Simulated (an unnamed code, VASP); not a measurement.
# How long does r²SCAN take for KAuF2?

The system is a crystal of composition KAuF2. A relaxation of cell and atoms at the r²SCAN+rVV10 level (4 atoms, 8×8×8 k mesh) finished in 1.8 min in the unnamed code, on 2 threads of an Arm Neoverse V1.

Starting cell: 4 atoms, space group R-3m, edges of 6.837 Å, angles of 33.7°, 21.88 Å³ per atom. Relaxation of cell and atoms, computed with the unnamed code. Settings: plane waves to 500 eV with PAW; an 8×8×8 k mesh; no spin polarisation. r²SCAN+rVV10 took 1.8 min on 2 threads of an Arm Neoverse V1. Result: relaxed volume 20.72 Å³/atom, gap 2.98 eV.

Another cell: 4 atoms, space group R-3m, edges of 5.733 Å, angles of 38.9°, 16.69 Å³ per atom. Single point with forces and stress, computed with VASP 6.6.1. Settings: plane waves to 600 eV with PAW (Au, F, K_sv); a 6×6×6 k mesh; no spin polarisation; PBEsol. Result: gap 0.05 eV, pressure −0.1 GPa, largest force 0.021 eV/Å.

The r²SCAN+rVV10 run was launched with `dft run input.yaml --threads 2 --pin off --max-ram 2211MiB --backend cpu --events-out ev --progress --plain --runs-dir out`.

Each time is the wall time of a single run on a shared host, where other jobs can slow it. The times of the unnamed code are those of a development build of December 2026. Gaps are read on the k mesh, which can miss the band edges. The results hold for the settings shown, and need not be converged.
